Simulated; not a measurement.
# How long does r²SCAN take for InAlSnSiH2?

InAlSnSiH2 has 6 atoms, and is taken here with a charge of +1 and with spin multiplicity 2. A run at the r²SCAN-D4/def2-SVP level (98 basis functions) finished in 4.2 s, on 2 threads of an Intel Xeon 6975P-C (Granite Rapids). Every run below took under a minute.

Neighbour distances: Sn–Si 2.60 Å, Al–Si 2.49 Å. No bond of normal length joins AlSnSi, In, H and H, which come within 2.36 Å. Single points, run with an electronic-structure code. Settings: unrestricted. Each one ran with 2 threads of an Intel Xeon 6975P-C (Granite Rapids).

| Method | Basis | Energy (hartree) | Wall time | Notes |
| --- | --- | --- | --- | --- |
| r²SCAN-D4 | def2-SVP (98 functions) | −937.14104 | 4.2 s | no search from other starts; core potential |
| HF | STO-3G (74 functions) | −12171.54913 | 13 s |  |

No ratio is drawn from the two times, since the runs differ in settings.

The r²SCAN-D4/def2-SVP run was launched with `dft run input.yaml --threads 2 --pin off --max-ram 4350MiB --events-out events.jsonl --progress --plain --runs-dir runs`.

Each time is the wall time of a single run on a shared host, where other jobs can slow it. The times of the program are those of a development build of December 2026. Unless noted, its times include a search for a lower state from other starts. Results belong to these settings; their convergence is not shown here.
